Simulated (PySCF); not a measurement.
# Timings for C3H6NO: ωB97X and PBE0

C3H6NO (SMILES C=CNC[O-]) has 11 atoms, and is taken here with a charge of −1 and with spin multiplicity 1. An NMR calculation at the PBE0/pcSseg-1 level (115 basis functions) needed 4.5 s in PySCF, on 1 thread of an Intel Xeon 6975P-C (Granite Rapids).

Neighbour distances include: C–O 1.29 Å, C–N 1.34 to 1.53 Å, C–C 1.37 Å, N–H 1.01 Å. NMR calculation, computed with PySCF 2.14.0 (with in-house routines). Settings: pcSseg-1 (115 functions); density fitting. PBE0 took 4.5 s on 1 thread of an Intel Xeon 6975P-C (Granite Rapids). Result: mean C shielding 88.0 ppm, mean H shielding 26.58 ppm, HOMO–LUMO gap 5.69 eV.

The geometry is the same as above. Single point with fields on a grid, run with PySCF 2.14.0 (with in-house routines). Settings: ma-def2-TZVP (211 functions); density fitting. ωB97X-D3(BJ) took 8.0 s on 1 thread of an Intel Xeon 6975P-C (Granite Rapids). Result: energy −248.06590 hartree, HOMO–LUMO gap 6.62 eV.

Times are wall-clock times, each measured once on a shared host, where other jobs can slow it. Results belong to these settings; their convergence is not shown here.
